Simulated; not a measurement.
# LiCuO2: results and run times by method

The system is a crystal of composition LiCuO2. A run at the r²SCAN level (4 atoms, 12×12×8 k mesh) needed 64 s, on 1 thread of an Intel Xeon at 2.8 GHz (Skylake/Cascade Lake).

Cell: 4 atoms, space group P3m1, edges of 2.968, 2.968 and 5.090 Å, angles of 90°, 90° and 120°, 9.71 Å³ per atom. Single points with forces, stress and populations, run with an electronic-structure code. Settings: spin-polarised.
- PBE (plane waves to 420 eV with PAW; 12×12×8 mesh; also fields on a grid): 37 s on 1 thread of an Intel Xeon at 2.8 GHz (Skylake/Cascade Lake); gap 0.08 eV, pressure 0.0 GPa, largest force 0.052 eV/Å, net moment 2.00 μB
- PBEsol (plane waves to 420 eV with PAW; 18×18×8 mesh; also analysis of states): 2.4 min on 1 thread of an Arm Neoverse V2; no gap, pressure −5.5 GPa, largest force 0.325 eV/Å, net moment 1.99 μB
- r²SCAN (plane waves to 500 eV with PAW; 12×12×8 mesh): 64 s on 1 thread of an Intel Xeon at 2.8 GHz (Skylake/Cascade Lake); gap 0.77 eV, pressure −6.5 GPa, largest force 0.341 eV/Å, net moment 2.00 μB

No ratio to PBE is drawn for r²SCAN, since the runs differ in settings.

The r²SCAN run was launched with `dft run input.yaml --threads 1 --pin off --max-ram 2560MiB --backend cpu --events-out ev --progress --plain --runs-dir out`.

Times are wall-clock times, each measured once on a shared host, where other jobs can slow it. The program was a development build of December 2026, and later builds may differ in speed. With spin, its times can include a search for a lower state. Gaps are read on the k mesh, which can miss the band edges. Some runs may not have reached the lowest state. The results hold for the settings shown, and need not be converged.
